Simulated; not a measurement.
Timings for C5H6F2O2: HF and r²SCAN

C5H6F2O2 (SMILES C=CC1OCC(F)(F)O1) has 15 atoms, and is taken here as neutral and with spin multiplicity 1. A run at the r²SCAN-D4/def2-SVP level (156 basis functions) needed 2.4 s, on 4 threads of an Arm Neoverse V1. Every run below took under ten seconds.

Neighbour distances: C–F 1.35 to 1.36 Å, C–O 1.35 to 1.43 Å, C–C 1.32 to 1.54 Å, C–H 1.08 to 1.10 Å. Single points, run with an electronic-structure code. Each one ran with 4 threads of an Arm Neoverse V1.

Method     Basis                     Energy (hartree)  Wall time  Notes
r²SCAN-D4  def2-SVP (156 functions)  −543.56494        2.4 s      no search from other starts
HF         STO-3G (51 functions)     −534.27164        0.24 s

No ratio is drawn from the two times, since the runs differ in settings.

The r²SCAN-D4/def2-SVP run was launched with:
    dft run input.yaml --threads 4 --pin off --max-ram 7830MiB --events-out events.jsonl --progress --plain --runs-dir runs

Each time is the wall time of a single run on a host shared with other jobs, which makes it rough. The times of the program are those of a development build of December 2026. Unless noted, its times include a search for a lower state from other starts. Results belong to these settings; their convergence is not shown here.
